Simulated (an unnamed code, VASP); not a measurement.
# What PBE and G₀W₀@PBE cost for TlBr

The system is a crystal of composition TlBr. A run at the G₀W₀@PBE level (2 atoms, 4×4×4 k mesh) took 3.8 min in the unnamed code, on 2 threads of an Arm Neoverse V1.

Cell: 2 atoms, space group Fm-3m, edges of 4.724 Å, angles of 60°, 37.28 Å³ per atom. Single points, run with the unnamed code. Settings: no spin polarisation.

| Method | Basis | k mesh | Gap (eV) | Pressure (GPa) | Wall time | Hardware | Notes |
| --- | --- | --- | --- | --- | --- | --- | --- |
| PBE | PAW, 420 eV | 4×4×4 | 2.17 | 0.8 | 0.41 s | 4 threads, Arm Neoverse V1 | also forces and stress |
| r²SCAN | PAW, 500 eV | 6×6×6 | 2.50 | 0.0 | 1.4 s | 4 threads, Arm Neoverse V1 | also forces, stress, bands on a path and fields on a grid |
| HF | PAW, 420 eV | 4×4×4 | 7.81 | 4.4 | 29 s | 2 threads, Arm Neoverse V1 | also forces, stress and bands on a path |
| HSE06 | PAW, 420 eV | 4×4×4 | 2.86 | 0.6 | 8.0 s | 4 threads, Arm Neoverse V1 | also forces and stress |
| PBE0 | PAW, 420 eV | 4×4×4 | 3.52 | 0.6 | 24 s | 2 threads, Arm Neoverse V1 | also forces, stress and bands on a path |
| G₀W₀@HSE06 | PAW, 420 eV | 4×4×4 | 3.85 | – | 81 s | 1 × NVIDIA H100 + 2 threads, AMD EPYC 7R13 (Zen 3) | 408 empty bands; screening to 180 eV; contour deformation |
| G₀W₀@PBE | PAW, 420 eV | 4×4×4 | 3.49 | – | 3.8 min | 2 threads, Arm Neoverse V1 | 552 empty bands; screening to 220 eV; contour deformation |
| G₀W₀@r²SCAN | PAW, 500 eV | 4×4×4 | 3.74 | – | 67 s | 1 × NVIDIA H100 + 2 threads, AMD EPYC 7R13 (Zen 3) | 793 empty bands; screening to 260 eV; contour deformation |

At the same numerical settings on the same kind of machine, PBE0 took about 0.84 times as long as HF. A ratio under one can come from fewer iterations or a quieter host. No ratio to HF is drawn for the other higher levels, since the runs differ in hardware or settings. The gap is 0.69 eV wider with HSE06 than with PBE. The 3.85 eV of G₀W₀@HSE06 is a quasiparticle gap; its starting point has 2.86 eV. A busy host probably lengthened the runs of G₀W₀@HSE06 and G₀W₀@r²SCAN.

Starting cell: 2 atoms, space group Fm-3m, edges of 4.788 Å, angles of 60°, 38.81 Å³ per atom. Relaxations of cell and atoms, run with VASP 6.6.1. Settings: a 6×6×6 k mesh; no spin polarisation. Each run used 1 MPI rank on an Intel Xeon Platinum 8375C (Ice Lake).

| Method | Basis | Relaxed volume (Å³/atom) | Gap (eV) |
| --- | --- | --- | --- |
| PBEsol | PAW (Br, Tl_d), 500 eV | 35.24 | 1.83 |
| r²SCAN | PAW (Br, Tl_d), 550 eV | 37.29 | 2.51 |

Starting cell: 2 atoms, space group Fm-3m, edges of 4.724 Å, angles of 60°, 37.28 Å³ per atom. Relaxation of cell and atoms, computed with the unnamed code. Settings: plane waves to 420 eV with PAW; a 4×4×4 k mesh; no spin polarisation. HSE06 took 33 s on 2 threads of an Arm Neoverse V1. Result: relaxed volume 38.60 Å³/atom, gap 3.00 eV.

The G₀W₀@PBE run was launched with `dft run input.yaml --threads 2 --pin off --max-ram 2211MiB --backend cpu --events-out ev --progress --plain --runs-dir out`.

Times are wall-clock times, each measured once on a shared host, where other jobs can slow it. Other jobs may have used the GPU too. The times of the unnamed code are those of a development build of December 2026. Gaps are read on the k mesh, which can miss the band edges. Results belong to these settings; their convergence is not shown here.
